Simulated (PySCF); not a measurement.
# C6H11BO2: results and run times by method

C6H11BO2 (SMILES C=C(C)C1CCOBO1) has 20 atoms, and is taken here as neutral and with spin multiplicity 1. An NMR calculation at the PBE0/pcSseg-1 level (208 basis functions) took 69 s in PySCF, on 1 thread of an Arm Neoverse N1.

Neighbour distances include: C–O 1.41 Å, B–O 1.36 Å, C–C 1.34 to 1.53 Å, C–H 1.09 to 1.11 Å. NMR calculations, computed with PySCF 2.14.0 (with in-house routines). Settings: pcSseg-1 (208 functions); density fitting. Each one ran with 1 thread of an Arm Neoverse N1.

| Method | Mean C shielding (ppm) | Mean H shielding (ppm) | HOMO–LUMO gap (eV) | Wall time | Notes |
| --- | --- | --- | --- | --- | --- |
| PBE | 102.0 | 27.89 | 5.42 | 88 s |  |
| PBE0 | 107.1 | 27.93 | 7.58 | 69 s | continuum solvent, chloroform; also field gradients |

No cost ratio is given, since the runs differ in settings.

Times are wall-clock times, each measured once on a host shared with other jobs, which makes it rough. The results hold for the settings shown, and need not be converged.
